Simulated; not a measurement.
# ZrH4S3O: results and run times by method

ZrH4S3O (SMILES [OH][Zr]([SH])([SH])[SH]) has 9 atoms, and is taken here as neutral and with spin multiplicity 3, which need not be its ground state. A run at the PBE0/def2-TZVPD level (254 basis functions) took 2.3 min, on 2 threads of an Arm Neoverse V1. Every run below took under five minutes.

Neighbour distances: Zr–S 2.44 to 2.45 Å, Zr–O 1.89 Å, S–H 1.36 Å, O–H 0.96 Å. Single point, computed with an electronic-structure code. Settings: def2-TZVPD (254 functions); unrestricted; core potential. PBE0 took 2.3 min on 2 threads of an Arm Neoverse V1. Result: energy −1318.89835 hartree.

Another geometry was used too. Neighbour distances: Zr–S 2.46 Å, Zr–O 1.83 Å, S–H 1.34 to 1.35 Å, O–H 0.96 Å. Single point, run with an electronic-structure code. Settings: def2-SVP (119 functions); unrestricted; no search from other starts; core potential. r²SCAN-D4 took 8.1 s on 2 threads of an Arm Neoverse V1. Result: energy −1318.81424 hartree.

The PBE0/def2-TZVPD run was launched with `dft run input.yaml --threads 2 --pin off --max-ram 5220MiB --events-out events.jsonl --progress --plain --runs-dir runs`.

Times are wall-clock times, each measured once on a host shared with other jobs, which makes it rough. The times of the program are those of a development build of December 2026. Unless noted, its times include a search for a lower state from other starts. Results belong to these settings; their convergence is not shown here.
